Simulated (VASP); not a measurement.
# How long does r²SCAN take for PtP?

The system is a crystal of composition PtP. A run at the r²SCAN level (2 atoms, 12×12×12 k mesh) took 99 s in VASP, with 1 MPI rank on an Intel Xeon Platinum 8488C (Sapphire Rapids). Every run below took under five minutes.

Cell: 2 atoms, space group F-43m, edges of 3.764 Å, angles of 60°, 18.86 Å³ per atom. Single points with fields on a grid, run with VASP 6.6.1. Settings: plane waves to 520 eV with PAW (P, Pt); a 12×12×12 k mesh; no spin polarisation. Hardware for each run: 1 MPI rank on an Intel Xeon Platinum 8488C (Sapphire Rapids).

| Method | Gap (eV) | Pressure (GPa) | Wall time |
| --- | --- | --- | --- |
| PBE | none | 3.0 | 32 s |
| r²SCAN | none | −0.1 | 99 s |

No cost ratio is given, because of possibly different loads on the hosts. The time of r²SCAN includes a first step with PBE, which took 22 s.

Each step of the r²SCAN run was launched with `mpirun -np 1 vasp_std > vasp.out`.

Times are wall-clock times, each measured once on a shared host, where other jobs can slow it. Results belong to these settings; their convergence is not shown here.
